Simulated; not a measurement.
# The cost of calculations on C2H6Ge

C2H6Ge has 9 atoms, and is taken here as neutral and with spin multiplicity 3, which need not be its ground state. A run at the PBE0-D4/def2-TZVP level (146 basis functions) took 2.3 s, on 4 threads of an Arm Neoverse V2. Every run below took under ten seconds.

Neighbour distances: Ge–C 2.01 Å, C–H 1.10 Å. Single points, run with an electronic-structure code. Settings: def2-TZVP (146 functions); unrestricted; no search from other starts. Hardware for each run: 4 threads of an Arm Neoverse V2.

| Method | Energy (hartree) | Wall time | Notes |
| --- | --- | --- | --- |
| PBE-D4 | −2156.34053 | 1.7 s | started from an earlier run |
| r²SCAN-D4 | −2156.70977 | 4.4 s | started from an earlier run |
| PBE0-D4 | −2156.40941 | 2.3 s |  |

No ratio to PBE-D4 is drawn for r²SCAN-D4 or PBE0-D4, because of different settings or a start from an earlier run.

The PBE0-D4 run was launched with `dft run in.yaml --threads 4 --pin off --events-out ev --progress --plain --max-ram 3916MiB`.

Times are wall-clock times, each measured once on a host shared with other jobs, which makes it rough. The program was a development build of December 2026, and later builds may differ in speed. Results belong to these settings; their convergence is not shown here.
